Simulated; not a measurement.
# What PBEsol and HSE06 cost for BeGa96N96

The system is a supercell of composition BeGa96N96. A run at the HSE06 level (193 atoms, 1×1×1 shifted k mesh) took 3.8 min, on one NVIDIA GB200 GPU and 8 threads of an Arm Neoverse V2.

Cell: 193 atoms, edges of 12.731, 16.538 and 10.371 Å, angles of 90°, 11.31 Å³ per atom. Single point with forces, populations and analysis of states, run with an electronic-structure code. Settings: plane waves to 420 eV with PAW; a 1×1×1 shifted k mesh; no spin polarisation; symmetry off. HSE06 took 3.8 min on one NVIDIA GB200 GPU and 8 threads of an Arm Neoverse V2. Result: gap 0.73 eV, largest force 0.148 eV/Å.

At one k point in this cell, the results of HSE06 may be off.

Starting cell: 193 atoms, edges of 12.731, 16.538 and 10.371 Å, angles of 90°, 11.31 Å³ per atom. Its atoms' positions may differ from those above. Relaxation of the atoms, computed with an electronic-structure code. Further output: populations. Settings: plane waves to 420 eV with PAW; a 1×1×1 shifted k mesh; no spin polarisation; symmetry off. PBEsol took 17 s on one NVIDIA GB200 GPU and 8 threads of an Arm Neoverse V2. Result: gap 0.63 eV.

The HSE06 run was launched with `dft run in.yaml --threads 8 --pin off --max-ram 118750MiB --runs-dir r --events-out ev --progress --plain --backend cuda --devices 0, --max-vram 170GiB`.

Times are wall-clock times, each measured once on a host shared with other jobs, which makes it rough. Other jobs may have used the GPU too. The times of the program are those of a development build of December 2026. Gaps lie between the cell's highest filled and lowest empty level on the k mesh. The results hold for the settings shown, and need not be converged.
